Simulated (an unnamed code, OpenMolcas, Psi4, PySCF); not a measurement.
The cost of calculations on SiH2Br2

SiH2Br2 (SMILES Br[SiH2]Br) has 5 atoms, and is taken here as neutral and with spin multiplicity 1. A run at the CCSD(T)/def2-SVP level (92 basis functions) took 9.9 s in the unnamed code, on 1 thread of an Arm Neoverse V2.

Neighbour distances: Si–Br 2.21 Å, Si–H 1.48 Å. Single points, computed with the unnamed code. Settings: def2-SVP (92 functions). Each run used 1 thread of an Arm Neoverse V2.

Method    Energy (hartree)  Correlation energy (hartree)  HOMO–LUMO gap (eV)  Wall time  Notes
PBE       −5437.44508       –                             5.96                5.4 s
revPBE    −5437.86894       –                             6.02                5.4 s
r²SCAN    −5438.33474       –                             6.60                11 s
HF        −5434.29960       –                             14.87               2.5 s
B3LYP     −5438.44754       –                             7.71                7.8 s
HSE06     −5437.66003       –                             7.40                8.1 s
PBE0      −5437.65737       –                             8.18                7.8 s
PBE-QIDH  −5436.91142       –                             –                   9.9 s      23 frozen orbitals
MP2       −5434.85674       −0.55715                      –                   3.3 s      23 frozen orbitals
RPA@PBE   −5435.10459       −0.83901                      –                   9.9 s      23 frozen orbitals
CCSD(T)   −5434.88750       −0.58790                      –                   9.9 s      23 frozen orbitals

At the same numerical settings on the same kind of machine, PBE-QIDH took about 1.8 times as long as PBE, MP2 about 0.61 times and RPA@PBE about 1.8 times. A ratio under one can come from fewer iterations or a quieter host. No ratio to PBE is drawn for CCSD(T), since the runs differ in settings. MP2 gives 95 % of the correlation energy of CCSD(T).

The geometry is the same as above. Single points, run with Psi4 1.11. Settings: def2-SVP (92 functions).

Method   Energy (hartree)  Correlation energy (hartree)  HOMO–LUMO gap (eV)  Dipole (D)  Hardware                                                Notes
SVWN5    −5430.10361       –                             5.80                1.09        1 thread, AMD EPYC (Zen 3)                              also forces
r²SCAN   −5438.33465       –                             6.60                1.17        1 thread, AMD EPYC (Zen 3)                              also forces
PBE0     −5437.65737       –                             8.18                1.20        1 thread, AMD EPYC (Zen 3)                              also forces
B2PLYP   −5437.44658       –                             –                   –           1 thread, Intel Xeon at 2.5 GHz (Skylake/Cascade Lake)  23 frozen orbitals; density fitting for correlation
MP2      −5434.85674       −0.55715                      –                   –           1 thread, Intel Xeon at 2.5 GHz (Skylake/Cascade Lake)  23 frozen orbitals
MP3      −5434.86758       −0.56798                      –                   –           1 thread, Intel Xeon Platinum 8488C (Sapphire Rapids)   23 frozen orbitals
CCSD(T)  −5434.88750       −0.58790                      –                   –           1 thread, AMD EPYC (Zen 3)                              23 frozen orbitals

MP2 gives 95 % of the correlation energy of CCSD(T).

The geometry is the same as above. Single points, run with PySCF 2.14.0.

Method   Basis                      Energy (hartree)  Correlation energy (hartree)  HOMO–LUMO gap (eV)  Dipole (D)  Hardware                                                Notes
PBE      def2-SVP (92 functions)    −5437.44508       –                             5.96                1.03        1 thread, Arm Neoverse V1
r²SCAN   def2-SVP (92 functions)    −5438.33474       –                             6.60                1.17        1 thread, Arm Neoverse V1
B3LYP    def2-SVP (92 functions)    −5438.44754       –                             7.71                1.13        1 thread, Arm Neoverse V1
B2PLYP   def2-SVP (92 functions)    −5437.44659       –                             –                   –           1 thread, Arm Neoverse V1                               23 frozen orbitals
MP2      def2-SVPD (122 functions)  −5484.79950       −0.57410                      –                   –           1 thread, Intel Xeon at 2.5 GHz (Skylake/Cascade Lake)  23 frozen orbitals; sfX2C
CCSD(T)  def2-SVP (92 functions)    −5434.88750       −0.58790                      –                   –           1 thread, Arm Neoverse V1                               23 frozen orbitals

The geometry is the same as above. Single points, computed with OpenMolcas 26.06. Settings: def2-SVP (92 functions). Hardware for each run: 1 thread of an Arm Neoverse V1.

Method   Energy (hartree)  Correlation energy (hartree)  HOMO–LUMO gap (eV)  Dipole (D)  Notes
PBE      −5437.44507       –                             5.96                1.03        also forces
r²SCAN   −5438.33480       –                             6.59                1.17        also forces
HF       −5434.29960       –                             14.87               1.46        also forces
PBE0     −5437.65736       –                             8.18                1.20        also forces
B2PLYP   −5437.44658       –                             –                   –           23 frozen orbitals
MP2      −5434.85674       −0.55715                      –                   –           23 frozen orbitals
CCSD(T)  −5434.88750       −0.58790                      –                   –           23 frozen orbitals

MP2 gives 95 % of the correlation energy of CCSD(T).

The CCSD(T)/def2-SVP (unnamed code) run was launched with:
    dft run run.yaml --threads 1 --pin off --max-ram 3480MiB --events-out events.jsonl --progress --plain --runs-dir runs

Each time is the wall time of a single run on a shared host, where other jobs can slow it. The unnamed code was a development build of December 2026, and later builds may differ in speed. Unless noted, its times include a search for a lower state from other starts. Results belong to these settings; their convergence is not shown here.
